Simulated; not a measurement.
# What PBE and CCSD(T) cost for Si2HBr

Si2HBr has 4 atoms, and is taken here as neutral and with spin multiplicity 1. A run at the CCSD(T)/def2-TZVPP level (146 basis functions) finished in 19 s, on 2 threads of an Arm Neoverse V1.

Neighbour distances: Si–Br 2.58 Å, Si–Si 2.24 Å, Br–H 1.47 Å. Single points, computed with an electronic-structure code. Settings: def2-TZVPP (146 functions). Each run used 2 threads of an Arm Neoverse V1.

| Method | Energy (hartree) | Correlation energy (hartree) | HOMO–LUMO gap (eV) | Wall time | Notes |
| --- | --- | --- | --- | --- | --- |
| PBE-D4 | −3152.95772 | – | – | 1.6 s |  |
| r²SCAN-D4 | −3153.55052 | – | – | 3.5 s |  |
| B3LYP-D4 | −3153.69721 | – | – | 2.3 s |  |
| PBE0-D4 | −3153.08776 | – | 3.19 | 2.4 s |  |
| ωB97M-V | −3153.44112 | – | – | 8.0 s |  |
| CCSD(T) | −3151.27677 | −0.55216 | – | 19 s | 19 frozen orbitals |

On like hardware and at like settings, r²SCAN-D4 took about 2.2 times as long as PBE-D4, ωB97M-V about 5.2 times and CCSD(T) about 12 times.

The CCSD(T) run was launched with `dft run in.yaml --threads 2 --pin off --events-out ev --progress --plain --max-ram 4352MiB`.

Each time is the wall time of a single run on a shared host, where other jobs can slow it. The times of the program are those of a development build of December 2026. Unless noted, its times include a search for a lower state from other starts. The results hold for the settings shown, and need not be converged.
